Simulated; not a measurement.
# What PBE and CCSD(T) cost for Cs3Cl3

Cs3Cl3 has 6 atoms, and is taken here with a charge of +1 and with spin multiplicity 2. A run at the CCSD(T)/def2-SVP level (126 basis functions) took 2.2 min, on 4 threads of an Arm Neoverse V1, building on an earlier run. Every run below took under five minutes.

Neighbour distances: Cs–Cs 4.12 to 4.80 Å, Cs–Cl 3.16 to 3.41 Å. Single points, run with an electronic-structure code. Settings: unrestricted; no search from other starts; core potential; started from an earlier run. Hardware for each run: 4 threads of an Arm Neoverse V1.

| Method | Basis | Energy (hartree) | Correlation energy (hartree) | Wall time | Notes |
| --- | --- | --- | --- | --- | --- |
| PBE-D4 | def2-TZVP (198 functions) | −1440.63254 | – | 25 s |  |
| r²SCAN-D4 | def2-TZVP (198 functions) | −1441.11910 | – | 63 s |  |
| PBE0-D4 | def2-TZVP (198 functions) | −1440.70739 | – | 39 s |  |
| CCSD(T) | def2-SVP (126 functions) | −1438.29528 | −0.56303 | 2.2 min | 15 frozen orbitals |

No ratio to PBE-D4/def2-TZVP is drawn for r²SCAN-D4/def2-TZVP, PBE0-D4/def2-TZVP or CCSD(T)/def2-SVP, because of different settings or a start from an earlier run.

The CCSD(T)/def2-SVP run was launched with `dft run in.yaml --threads 4 --pin off --events-out ev --progress --plain --max-ram 3916MiB`.

Times are wall-clock times, each measured once on a host shared with other jobs, which makes it rough. The program was a development build of December 2026, and later builds may differ in speed. Results belong to these settings; their convergence is not shown here.
